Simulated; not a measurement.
# BGeSiH7 at 2 levels of theory: results, times and hardware

BGeSiH7 (SMILES [BH3-][SiH+][GeH3]) has 10 atoms, and is taken here as neutral and with spin multiplicity 1. A run at the r²SCAN-D4/def2-SVP level (99 basis functions) took 1.0 s, on 2 threads of an Intel Xeon 6975P-C (Granite Rapids).

Neighbour distances include: Ge–Si 2.38 Å, B–Si 1.96 Å, Ge–H 1.50 to 1.51 Å, Si–H 1.49 Å. Single points, computed with an electronic-structure code. Hardware for each run: 2 threads of an Intel Xeon 6975P-C (Granite Rapids).
- r²SCAN-D4 (def2-SVP, 99 functions; no search from other starts): 1.0 s; energy −2395.04163 hartree, HOMO–LUMO gap 2.93 eV
- HF (STO-3G, 39 functions): 0.14 s; energy −2365.75222 hartree

No cost ratio is given, since the runs differ in settings.

The r²SCAN-D4/def2-SVP run was launched with `dft run input.yaml --threads 2 --pin off --max-ram 4350MiB --events-out events.jsonl --progress --plain --runs-dir runs`.

Each time is the wall time of a single run on a shared host, where other jobs can slow it. The times of the program are those of a development build of December 2026. Unless noted, its times include a search for a lower state from other starts. The results hold for the settings shown, and need not be converged.
